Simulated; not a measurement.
# What PBE and r²SCAN cost for LuCoGe

The system is a crystal of composition LuCoGe. A run at the r²SCAN level (12 atoms, 5×8×5 k mesh) took 5.7 min, on 1 thread of an Intel Xeon 6975P-C (Granite Rapids), building on an earlier run. Every run below took under ten minutes.

Starting cell: 12 atoms, space group Pnma, edges of 6.754, 4.195 and 7.201 Å, angles of 90°, 17.00 Å³ per atom. Relaxation of cell and atoms, computed with an electronic-structure code. Settings: plane waves to 420 eV with PAW; a 6×8×4 k mesh; no spin polarisation. PBE took 3.4 min on 8 threads of an Arm Neoverse V1. Result: relaxed volume 16.68 Å³/atom, no gap.

Another cell: 12 atoms, space group Pnma, edges of 6.778, 4.202 and 7.207 Å, angles of 90°, 17.10 Å³ per atom. Single point with forces, stress, bands on a path, DOS, Bader charges, populations and fields on a grid, run with an electronic-structure code. Settings: plane waves to 500 eV with PAW; a 5×8×5 k mesh; no spin polarisation; started from an earlier run. r²SCAN took 5.7 min on 1 thread of an Intel Xeon 6975P-C (Granite Rapids). Result: no gap, pressure −6.3 GPa, largest force 0.452 eV/Å.

The r²SCAN run was launched with `dft run input.yaml --threads 1 --pin off --max-ram 2560MiB --backend cpu --events-out ev --progress --plain --runs-dir out`.

Each time is the wall time of a single run on a shared host, where other jobs can slow it. The times of the program are those of a development build of December 2026. The results hold for the settings shown, and need not be converged.
